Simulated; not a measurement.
C4H4Se: results and run times by method

C4H4Se has 9 atoms, and is taken here as neutral and with spin multiplicity 3, which need not be its ground state. A run at the ωB97M-V/def2-TZVP level (196 basis functions) finished in 18 s, on 4 threads of an Arm Neoverse V1.

Neighbour distances: C–Se 1.42 to 2.42 Å, C–C 1.14 to 1.18 Å, C–H 0.98 to 1.28 Å. No bond of normal length joins C4H3Se and H, which come within 1.36 Å. The geometry need not be a minimum. Single point, run with an electronic-structure code. Settings: def2-TZVP (196 functions); unrestricted; density fitting. ωB97M-V took 18 s on 4 threads of an Arm Neoverse V1. Result: energy −2555.52457 hartree.

Another geometry was used too. Neighbour distances: C–Se 1.71 to 2.13 Å, C–C 1.15 to 1.59 Å, C–H 0.99 to 1.05 Å. No bond of normal length joins C4H3Se and H, which come within 1.37 Å. The geometry need not be a minimum. Single point, run with an electronic-structure code. Settings: def2-mTZVPP (132 functions); unrestricted; density fitting. ωB97X took 10 s on 4 threads of an Arm Neoverse V1. Result: energy −2556.05041 hartree.

The ωB97M-V/def2-TZVP run was launched with:
    dft run in.yaml --threads 4 --pin off --events-out ev --progress --plain --max-ram 10444MiB

Times are wall-clock times, each measured once on a host shared with other jobs, which makes it rough. The times of the program are those of a development build of December 2026. Unless noted, its times include a search for a lower state from other starts. Results belong to these settings; their convergence is not shown here.
